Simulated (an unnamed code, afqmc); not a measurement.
# The cost of calculations on BeHBr

BeHBr has 3 atoms, and is taken here as neutral and with spin multiplicity 3, which need not be its ground state. A run at the CCSDT(Q)/cc-pVDZ level (46 basis functions) finished in 12 s in the unnamed code, on 1 thread of an AMD EPYC 7B13 (Zen 3).

Neighbour distances: Be–Br 2.08 Å, Be–H 1.54 Å. The geometry need not be a minimum. Single points, computed with the unnamed code. Settings: cc-pVDZ (46 functions).

| Method | Energy (hartree) | Correlation energy (hartree) | Wall time | Hardware | Notes |
| --- | --- | --- | --- | --- | --- |
| PBE | −2588.96120 | – | 0.85 s | 1 thread, AMD EPYC 7B13 (Zen 3) | unrestricted |
| revPBE | −2589.16151 | – | 0.87 s | 1 thread, AMD EPYC 7B13 (Zen 3) | unrestricted |
| B97M-V | −2588.92997 | – | 4.7 s | 1 thread, AMD EPYC 7B13 (Zen 3) | unrestricted |
| r²SCAN | −2589.36122 | – | 3.7 s | 1 thread, Intel Xeon Platinum 8259CL (Cascade Lake) | unrestricted |
| HF | −2587.53121 | – | 0.54 s | 1 thread, AMD EPYC 7B13 (Zen 3) | unrestricted |
| B3LYP | −2589.41662 | – | 1.4 s | 1 thread, AMD EPYC 7B13 (Zen 3) | unrestricted |
| PBE0 | −2589.05682 | – | 2.0 s | 1 thread, Intel Xeon Platinum 8259CL (Cascade Lake) | unrestricted |
| ωB97M-V | −2589.21223 | – | 7.0 s | 1 thread, Intel Xeon Platinum 8259CL (Cascade Lake) | unrestricted |
| B2PLYP | −2588.92249 | – | 1.6 s | 1 thread, AMD EPYC 7B13 (Zen 3) | 15 frozen orbitals; unrestricted |
| MP2 | −2587.68942 | −0.16318 | 2.4 s | 1 thread, AMD EPYC 7B13 (Zen 3) | 9 frozen orbitals; restricted open-shell; also forces |
| RPA@PBE | −2587.78567 | −0.27175 | 1.2 s | 1 thread, AMD EPYC 7B13 (Zen 3) | 15 frozen orbitals; unrestricted |
| CCSD(T) | −2587.69702 | −0.16581 | 2.9 s | 1 thread, AMD EPYC 7B13 (Zen 3) | 15 frozen orbitals; unrestricted; also forces |
| CCSDT(Q) | −2587.69804 | −0.16682 | 12 s | 1 thread, AMD EPYC 7B13 (Zen 3) | 15 frozen orbitals; unrestricted |

No ratio to PBE is drawn for the higher levels, because of different hardware or settings or searches for a lower state. CCSDT(Q) lies 1.02 millihartree below CCSD(T).

The geometry is the same as above. Single point, run with afqmc (an in-house AFQMC program). Settings: cc-pVDZ (46 functions); unrestricted; 10 correlated electrons; integrals made beforehand. AFQMC/HF (phaseless, with the HF trial state; statistical error 1.49 millihartree) result: energy −2587.69536 hartree.

The CCSDT(Q) run was launched with `dft run in.yaml --threads 1 --pin off --events-out ev --progress --plain --max-ram 2393MiB`.

Each time is the wall time of a single run on a shared host, where other jobs can slow it. The times of the unnamed code are those of a development build of December 2026. Unless noted, its times include a search for a lower state from other starts. Results belong to these settings; their convergence is not shown here.
